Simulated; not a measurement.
# WTeSe: results and run times by method

The system is a crystal of composition WTeSe. A run at the HSE06 level (6 atoms, 9×9×2 k mesh) took 9.7 min, on 4 threads of an Intel Xeon at 2.7 GHz. Every run below took under ten minutes.

Cell: 6 atoms, space group P6_3mc, edges of 3.332, 3.332 and 12.883 Å, angles of 90°, 90° and 120°, 20.65 Å³ per atom. Single points with forces, stress and bands on a path, run with an electronic-structure code. Settings: plane waves to 420 eV with PAW; a 9×9×2 k mesh; no spin polarisation. Hardware for each run: 4 threads of an Intel Xeon at 2.7 GHz.
- PBEsol-D3(BJ): 18 s; gap 0.68 eV, pressure 0.0 GPa, largest force 0.001 eV/Å
- HSE06 (also fields on a grid): 9.7 min; gap 1.07 eV, pressure 5.2 GPa, largest force 0.332 eV/Å

No cost ratio is given, since the runs differ in settings. The gap is 0.39 eV wider with HSE06 than with PBEsol-D3(BJ).

The HSE06 run was launched with `dft run input.yaml --threads 4 --pin off --max-ram 6144MiB --backend cpu --events-out ev --progress --plain --runs-dir out`.

Times are wall-clock times, each measured once on a host shared with other jobs, which makes it rough. The program was a development build of December 2026, and later builds may differ in speed. Gaps are read on the k mesh, which can miss the band edges. Results belong to these settings; their convergence is not shown here.
